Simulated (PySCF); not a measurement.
# What LDA and ωB97X cost for C3H7BFO2

C3H7BFO2 (SMILES O[B-](O)(F)C1CC1) has 14 atoms, and is taken here with a charge of −1 and with spin multiplicity 1. A run at the ωB97X-D3(BJ)/ma-def2-SVP level (161 basis functions) finished in 4.4 s in PySCF, on 1 thread of an AMD EPYC 9R45 (Zen 5). Every run below took under ten seconds.

Neighbour distances include: B–F 1.47 Å, B–O 1.45 to 1.48 Å, C–C 1.50 Å, B–C 1.63 Å. Single points, run with PySCF 2.14.0 (with in-house routines). Settings: density fitting. Each one ran with 1 thread of an AMD EPYC 9R45 (Zen 5).
- LDA (pcseg-1, 133 functions): 6.2 s; energy −390.68855 hartree, HOMO–LUMO gap 5.45 eV
- BLYP-D3(BJ) (cc-pVDZ, 133 functions): 7.6 s; energy −393.72402 hartree, HOMO–LUMO gap 5.44 eV
- ωB97X-D3(BJ) (ma-def2-SVP, 161 functions): 4.4 s; energy −393.68953 hartree, HOMO–LUMO gap 9.71 eV

No ratio to LDA/pcseg-1 is drawn for ωB97X-D3(BJ)/ma-def2-SVP, since the runs differ in settings.

Times are wall-clock times, each measured once on a host shared with other jobs, which makes it rough. The results hold for the settings shown, and need not be converged.
